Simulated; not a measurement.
# CHOSi: results and run times by method

CHOSi has 4 atoms, and is taken here with a charge of +1 and with spin multiplicity 1. A run at the CCSDT(Q)/cc-pVTZ level (108 basis functions) finished in 21 s, on one NVIDIA H100 GPU and 2 threads of an AMD EPYC 7R13 (Zen 3).

Neighbour distances: Si–O 1.51 Å, Si–C 1.73 Å, C–H 1.09 Å. Single points, computed with an electronic-structure code.

| Method | Basis | Energy (hartree) | Correlation energy (hartree) | Wall time | Hardware | Notes |
| --- | --- | --- | --- | --- | --- | --- |
| PBE | cc-pVTZ (108 functions) | −402.70196 | – | 17 s | 1 thread, AMD EPYC 7R13 (Zen 3) | unrestricted |
| r²SCAN | cc-pVTZ (108 functions) | −402.89301 | – | 36 s | 1 thread, AMD EPYC 7R13 (Zen 3) | unrestricted; also forces |
| HF | cc-pVTZ (108 functions) | −401.83746 | – | 22 s | 1 thread, AMD EPYC 7R13 (Zen 3) | unrestricted |
| B3LYP | cc-pVTZ (108 functions) | −402.98960 | – | 10 s | 1 thread, AMD EPYC 7R13 (Zen 3) | unrestricted |
| ωB97M-V | cc-pVTZ (108 functions) | −402.90975 | – | 30 s | 1 thread, AMD EPYC 7R13 (Zen 3) | unrestricted; also forces |
| ωB97X-V | cc-pVTZ (108 functions) | −402.87157 | – | 27 s | 1 thread, AMD EPYC 7R13 (Zen 3) | unrestricted |
| B2PLYP | cc-pVTZ (108 functions) | −402.77628 | – | 18 s | 1 thread, AMD EPYC 7R13 (Zen 3) | 7 frozen orbitals; unrestricted |
| MP2 | cc-pVDZ (51 functions) | −402.08149 | −0.30591 | 8.0 s | 1 thread, Intel Xeon Platinum 8375C (Ice Lake) | 7 frozen orbitals; unrestricted; density fitting |
| RPA@PBE | cc-pVTZ (108 functions) | −402.52516 | −0.74987 | 19 s | 1 thread, AMD EPYC 7R13 (Zen 3) | 7 frozen orbitals; unrestricted |
| CCSD(T) | cc-pVTZ (108 functions) | −402.30034 | −0.50608 | 28 s | 1 thread, AMD EPYC 7R13 (Zen 3) | 7 frozen orbitals; also forces |
| CCSD(T) | def2-QZVPP (214 functions) | −402.34532 | −0.53375 | 2.5 min | 1 thread, Arm Neoverse V2 | 7 frozen orbitals |
| CCSDT(Q) | cc-pVTZ (108 functions) | −402.30751 | −0.51325 | 21 s | 1 × NVIDIA H100 + 2 threads, AMD EPYC 7R13 (Zen 3) | 7 frozen orbitals |

No ratio to PBE/cc-pVTZ is drawn for the higher levels, because of different hardware or settings or searches for a lower state. ⟨S²⟩ of the unrestricted determinant reaches 1.52, against 0.00 for a pure spin state. CCSDT(Q)/cc-pVTZ lies 7.17 millihartree below CCSD(T)/cc-pVTZ. The T1 diagnostic reaches 0.053, so coupled cluster is less dependable here than usual.

The CCSDT(Q)/cc-pVTZ run was launched with `dft run in.yaml --threads 2 --pin off --events-out ev --progress --plain --max-ram 24576MiB --backend cuda --devices 0, --max-vram 18GiB`.

Times are wall-clock times, each measured once on a host shared with other jobs, which makes it rough. Other jobs may have used the GPU too. The program was a development build of December 2026, and later builds may differ in speed. Unless noted, its times include a search for a lower state from other starts. Results belong to these settings; their convergence is not shown here.
